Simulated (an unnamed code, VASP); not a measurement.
# Timings for La2Co2AlC: r²SCAN

The system is a periodic cell of composition La2Co2AlC. A run at the r²SCAN level (24 atoms, 3×3×3 k mesh) needed 18 s in the unnamed code, on 8 threads of an Arm Neoverse V2.

Cell: 24 atoms, space group Immm, edges of 7.345, 7.345 and 9.025 Å, angles of 90°, 90° and 110.4°, 19.01 Å³ per atom. Single point with forces, stress and fields on a grid, computed with the unnamed code. Settings: plane waves to 500 eV with PAW; a 3×3×3 k mesh; no spin polarisation. r²SCAN took 18 s on 8 threads of an Arm Neoverse V2. Result: no gap, pressure 0.0 GPa, largest force 0.019 eV/Å.

Another cell: 24 atoms, space group Immm, edges of 7.400, 7.400 and 9.001 Å, angles of 90°, 90° and 111°, 19.18 Å³ per atom. Single point with forces and stress, computed with VASP 6.6.1. Settings: plane waves to 600 eV with PAW (Al, C, Co, La); a 3×3×3 k mesh; no spin polarisation; PBE. Result: no gap, pressure −0.1 GPa, largest force 0.047 eV/Å.

The r²SCAN run was launched with `dft run input.yaml --threads 8 --pin off --max-ram 14336MiB --backend cpu --events-out ev --progress --plain --runs-dir out`.

Times are wall-clock times, each measured once on a shared host, where other jobs can slow it. The times of the unnamed code are those of a development build of December 2026. Results belong to these settings; their convergence is not shown here.
